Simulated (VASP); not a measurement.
# The cost of calculations on GaAsCl2

The system is a slab of composition GaAsCl2. A run at the r²SCAN level (4 atoms, 9×9×1 k mesh) finished in 14 min in VASP, with 1 MPI rank on an Intel Xeon.

Cell: 4 atoms, edges of 4.116, 4.116 and 34.307 Å, angles of 90°, 90° and 120°. Single points with forces and stress, run with VASP 6.6.1. Settings: plane waves to 520 eV with PAW (As, Cl, Ga_d); a 9×9×1 k mesh; no spin polarisation.
- PBE-D3(BJ): 6.6 min with 1 MPI rank on an Intel Xeon Platinum 8488C (Sapphire Rapids); gap 0.95 eV, largest force 0.036 eV/Å
- r²SCAN: 14 min with 1 MPI rank on an Intel Xeon; gap 1.29 eV, largest force 0.275 eV/Å

No cost ratio is given, since the runs differ in hardware and settings. From PBE-D3(BJ) to r²SCAN the gap goes from 0.95 to 1.29 eV. The time of r²SCAN includes a first step with PBE, which took 2.5 min.

Each step of the r²SCAN run was launched with `mpirun -np 1 vasp_std > vasp.out`.

Times are wall-clock times, each measured once on a shared host, where other jobs can slow it. Gaps lie between the cell's highest filled and lowest empty level on the k mesh. Results belong to these settings; their convergence is not shown here.
